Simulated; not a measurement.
# How long does PBE0 take for TiAl6?

TiAl6 has 7 atoms, and is taken here with a charge of +1 and with spin multiplicity 2. A run at the PBE0-D4/def2-TZVP level (267 basis functions) finished in 90 s, on 4 threads of an Arm Neoverse V2, building on an earlier run. Every run below took under five minutes.

Neighbour distances: Ti–Al 2.60 to 2.63 Å, Al–Al 2.49 to 2.76 Å. Single points, run with an electronic-structure code. Settings: def2-TZVP (267 functions); unrestricted; no search from other starts; started from an earlier run. Hardware for each run: 4 threads of an Arm Neoverse V2.

| Method | Energy (hartree) | Wall time | Notes |
| --- | --- | --- | --- |
| PBE-D4 | −2302.87976 | 15 s | also forces |
| r²SCAN-D4 | −2303.67596 | 65 s |  |
| PBE0-D4 | −2302.98532 | 90 s |  |
| r²SCANh-D4 | −2303.64336 | 2.3 min |  |

No ratio to PBE-D4 is drawn for r²SCAN-D4, PBE0-D4 or r²SCANh-D4, since the runs differ in settings. ⟨S²⟩ of the unrestricted determinant reaches 1.58, against 0.75 for a pure spin state.

The PBE0-D4 run was launched with `dft run in.yaml --threads 4 --pin off --events-out ev --progress --plain --max-ram 4787MiB`.

Times are wall-clock times, each measured once on a shared host, where other jobs can slow it. The times of the program are those of a development build of December 2026. Results belong to these settings; their convergence is not shown here.
